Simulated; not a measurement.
# How long does CCSD(T) take for PdS2?

PdS2 has 3 atoms, and is taken here with a charge of +1 and with spin multiplicity 4, which need not be its ground state. A run at the CCSD(T)/def2-TZVPP level (140 basis functions) took 37 s, on 4 threads of an Intel Xeon at 2.5 GHz, building on an earlier run. Every run below took under a minute.

Neighbour distances: Pd–S 2.40 Å, S–S 2.00 Å. Single points, computed with an electronic-structure code. Settings: unrestricted; no search from other starts; core potential; started from an earlier run. Each one ran with 4 threads of an Intel Xeon at 2.5 GHz.

| Method | Basis | Energy (hartree) | Correlation energy (hartree) | Wall time | Notes |
| --- | --- | --- | --- | --- | --- |
| PBE-D4 | def2-TZVP (114 functions) | −923.69913 | – | 10 s |  |
| r²SCAN-D4 | def2-TZVP (114 functions) | −924.00151 | – | 33 s |  |
| HF | def2-TZVP (114 functions) | −921.88115 | – | 6.0 s |  |
| B3LYP-D4 | def2-TZVP (114 functions) | −924.08810 | – | 8.0 s |  |
| BHLYP-D4 | def2-TZVP (114 functions) | −923.90099 | – | 10 s |  |
| ωB97M-V | def2-TZVP (114 functions) | −923.88992 | – | 26 s |  |
| PBE-QIDH | def2-TZVP (114 functions) | −923.41811 | – | 8.1 s | 10 frozen orbitals |
| MP2 | def2-TZVP (114 functions) | −922.62737 | −0.74621 | 3.3 s | 10 frozen orbitals |
| RPA@PBE | def2-TZVP (114 functions) | −922.95026 | −1.14992 | 8.5 s | 10 frozen orbitals |
| CCSD(T) | def2-TZVPP (140 functions) | −922.84698 | −0.96301 | 37 s | 10 frozen orbitals |

No ratio to PBE-D4/def2-TZVP is drawn for the higher levels, because of different settings or a start from an earlier run.

The CCSD(T)/def2-TZVPP run was launched with `dft run in.yaml --threads 4 --pin off --events-out ev --progress --plain --max-ram 3916MiB`.

Times are wall-clock times, each measured once on a shared host, where other jobs can slow it. The program was a development build of December 2026, and later builds may differ in speed. Results belong to these settings; their convergence is not shown here.
